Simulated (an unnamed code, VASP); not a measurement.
# The cost of calculations on HgTe

The system is a crystal of composition HgTe. A run at the HSE06 level (4 atoms, 6×6×2 k mesh) took 3.2 min in the unnamed code, on 2 threads of an Arm Neoverse V1.

Cell: 4 atoms, space group P6_3mc, edges of 4.643, 4.643 and 7.625 Å, angles of 90°, 90° and 120°, 35.58 Å³ per atom. Single points with forces and stress, computed with the unnamed code. Settings: no spin polarisation. Each one ran with 2 threads of an Arm Neoverse V1.

| Method | Basis | k mesh | Gap (eV) | Pressure (GPa) | Largest force (eV/Å) | Wall time | Notes |
| --- | --- | --- | --- | --- | --- | --- | --- |
| PBE | PAW, 420 eV | 6×6×4 | none | 1.3 | 0.000 | 20 s | also bands on a path |
| r²SCAN | PAW, 500 eV | 6×6×4 | none | 0.0 | 0.000 | 14 s | also bands on a path |
| HSE06 | PAW, 420 eV | 6×6×2 | none | −0.2 | 0.006 | 3.2 min | also bands on a path and fields on a grid |
| PBE0 | PAW, 420 eV | 6×6×2 | 0.44 | −0.4 | 0.014 | 3.2 min | also fields on a grid |

No ratio to PBE is drawn for r²SCAN, HSE06 or PBE0, since the runs differ in settings.

Starting cell: 4 atoms, space group P6_3mc, edges of 4.699, 4.699 and 7.711 Å, angles of 90°, 90° and 120°, 36.86 Å³ per atom. Relaxations of cell and atoms, run with VASP 6.6.1. Settings: plane waves to 600 eV with PAW (Hg, Te); a 6×6×4 k mesh; no spin polarisation. Each run used 1 MPI rank on a virtual AMD Turin.

| Method | Relaxed volume (Å³/atom) | Gap (eV) |
| --- | --- | --- |
| LDA | 33.58 | none |
| r²SCAN | 35.65 | none |

The cell relaxes to 35.65 Å³ per atom with r²SCAN, against 33.58 with LDA.

Starting cell: 4 atoms, space group P6_3mc, edges of 4.643, 4.643 and 7.625 Å, angles of 90°, 90° and 120°, 35.58 Å³ per atom. Relaxation of cell and atoms, run with the unnamed code. Settings: plane waves to 420 eV with PAW; a 6×6×2 k mesh; no spin polarisation. HSE06 took 5.1 min on 2 threads of an Arm Neoverse V1. Result: relaxed volume 35.41 Å³/atom, no gap.

The HSE06 (single point) run was launched with `dft run input.yaml --threads 2 --pin off --max-ram 2211MiB --backend cpu --events-out ev --progress --plain --runs-dir out`.

Each time is the wall time of a single run on a host shared with other jobs, which makes it rough. The times of the unnamed code are those of a development build of December 2026. Gaps are read on the k mesh, which can miss the band edges. The results hold for the settings shown, and need not be converged.
